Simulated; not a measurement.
What r²SCAN and CCSD(T) cost for C5H3BrN2O

C5H3BrN2O (SMILES O=Cc1cnc(Br)cn1) has 12 atoms, and is taken here as neutral and with spin multiplicity 1. A run at the CCSD(T)/def2-SVP level (159 basis functions) took 5.5 min, on 2 threads of an AMD EPYC (Zen 3). Every run below took under ten minutes.

Neighbour distances include: C–Br 1.90 Å, C–O 1.21 Å, C–N 1.32 to 1.34 Å, C–C 1.40 to 1.49 Å. Single points, computed with an electronic-structure code. Each one ran with 2 threads of an AMD EPYC (Zen 3).

Method   Basis                       Energy (hartree)  Correlation energy (hartree)  Wall time  Notes
MP2      def2-TZVPP (338 functions)  −2949.03884       −1.66338                      82 s       17 frozen orbitals
CCSD(T)  def2-SVP (159 functions)    −2948.07486       −1.44391                      5.5 min    17 frozen orbitals

No cost ratio is given, since the runs differ in settings.

Another geometry was used too. Neighbour distances include: C–Br 1.89 Å, C–O 1.20 Å, C–N 1.31 to 1.34 Å, C–C 1.40 to 1.48 Å. Single point, run with an electronic-structure code. Settings: def2-SVP (159 functions); no search from other starts. r²SCAN-D4 took 9.3 s on 2 threads of an AMD EPYC (Zen 3). Result: energy −2950.39487 hartree, HOMO–LUMO gap 2.90 eV.

The CCSD(T)/def2-SVP run was launched with:
    dft run input.yaml --threads 2 --pin off --max-ram 5220MiB --events-out events.jsonl --progress --plain --runs-dir runs

Times are wall-clock times, each measured once on a shared host, where other jobs can slow it. The times of the program are those of a development build of December 2026. Unless noted, its times include a search for a lower state from other starts. The results hold for the settings shown, and need not be converged.
